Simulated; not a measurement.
CH4Be: results and run times by method

CH4Be has 6 atoms, and is taken here with a charge of +1 and with spin multiplicity 2. A run at the CCSD(T)/def2-TZVPP level (106 basis functions) needed 3.4 s, on 4 threads of an AMD EPYC 7B13 (Zen 3), building on an earlier run. Every run below took under ten seconds.

Neighbour distances: Be–C 1.68 Å, C–H 1.10 Å, Be–H 1.34 Å. Single points, run with an electronic-structure code. Settings: unrestricted. Hardware for each run: 4 threads of an AMD EPYC 7B13 (Zen 3).

Method     Basis                       Energy (hartree)  Correlation energy (hartree)  Wall time  Notes
PBE-D4     def2-TZVP (74 functions)    −54.76144         –                             0.45 s     no search from other starts; started from an earlier run
r²SCAN-D4  def2-TZVP (74 functions)    −54.81849         –                             0.75 s     no search from other starts; started from an earlier run
PBE0-D4    def2-TZVP (74 functions)    −54.77209         –                             0.45 s
CCSD(T)    def2-TZVPP (106 functions)  −54.72608         −0.26029                      3.4 s      1 frozen orbital; no search from other starts; started from an earlier run

No ratio to PBE-D4/def2-TZVP is drawn for r²SCAN-D4/def2-TZVP, PBE0-D4/def2-TZVP or CCSD(T)/def2-TZVPP, because of different settings or a start from an earlier run.

The CCSD(T)/def2-TZVPP run was launched with:
    dft run in.yaml --threads 4 --pin off --events-out ev --progress --plain --max-ram 3916MiB

Times are wall-clock times, each measured once on a host shared with other jobs, which makes it rough. The times of the program are those of a development build of December 2026. Unless noted, its times include a search for a lower state from other starts. The results hold for the settings shown, and need not be converged.
